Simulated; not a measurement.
# The cost of calculations on LaW31S63

The system is a supercell of composition LaW31S63. A run at the HSE06 level (95 atoms, 1×1×1 shifted k mesh) finished in 74 s, on one NVIDIA H100 GPU and 4 threads of an AMD EPYC 7R13 (Zen 3). Every run below took under five minutes.

Cell: 95 atoms, edges of 12.508, 12.508 and 12.165 Å, angles of 90°, 90° and 120°, 17.35 Å³ per atom. Single points with forces, computed with an electronic-structure code. Settings: a 1×1×1 shifted k mesh; spin-polarised; total moment held. Each run used one NVIDIA H100 GPU and 4 threads of an AMD EPYC 7R13 (Zen 3).
- r²SCAN (plane waves to 500 eV with PAW (an earlier set)): 8.6 s; gap 0.38 eV, largest force 0.321 eV/Å, net moment 1.00 μB
- HSE06 (plane waves to 420 eV with PAW (an earlier set)): 74 s; largest force 0.555 eV/Å

No cost ratio is given, since the runs differ in settings. At one k point in this cell, the results of HSE06 may be off.

Times are wall-clock times, each measured once on a host shared with other jobs, which makes it rough. Other jobs may have used the GPU too. The program was a development build of December 2026, and later builds may differ in speed. With spin, its times can include a search for a lower state. Gaps lie between the cell's highest filled and lowest empty level on the k mesh. The results hold for the settings shown, and need not be converged.
